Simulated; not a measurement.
# C2H3SSi at 6 levels of theory: results, times and hardware

C2H3SSi has 7 atoms, and is taken here with a charge of −1 and with spin multiplicity 1. A run at the CCSD(T)/def2-TZVPPD level (224 basis functions) needed 1.9 min, on 2 threads of an Arm Neoverse V1. Every run below took under five minutes.

Neighbour distances include: C–S 1.60 Å, Si–C 1.97 Å, C–C 1.28 Å, Si–H 1.53 Å. Single points, run with an electronic-structure code. Settings: def2-TZVPPD (224 functions). Each one ran with 2 threads of an Arm Neoverse V1.

| Method | Energy (hartree) | Correlation energy (hartree) | HOMO–LUMO gap (eV) | Wall time | Notes |
| --- | --- | --- | --- | --- | --- |
| PBE-D4 | −765.32134 | – | – | 3.8 s |  |
| r²SCAN-D4 | −765.63233 | – | – | 9.0 s |  |
| B3LYP-D4 | −765.78480 | – | – | 5.5 s |  |
| PBE0-D4 | −765.37492 | – | 3.46 | 5.0 s |  |
| ωB97M-V | −765.64702 | – | – | 18 s |  |
| CCSD(T) | −764.63104 | −0.69575 | – | 1.9 min | 12 frozen orbitals |

At the same numerical settings on the same kind of machine, r²SCAN-D4 took about 2.4 times as long as PBE-D4, ωB97M-V about 4.7 times and CCSD(T) about 31 times.

The CCSD(T) run was launched with `dft run in.yaml --threads 2 --pin off --events-out ev --progress --plain --max-ram 4352MiB`.

Each time is the wall time of a single run on a shared host, where other jobs can slow it. The program was a development build of December 2026, and later builds may differ in speed. Unless noted, its times include a search for a lower state from other starts. The results hold for the settings shown, and need not be converged.
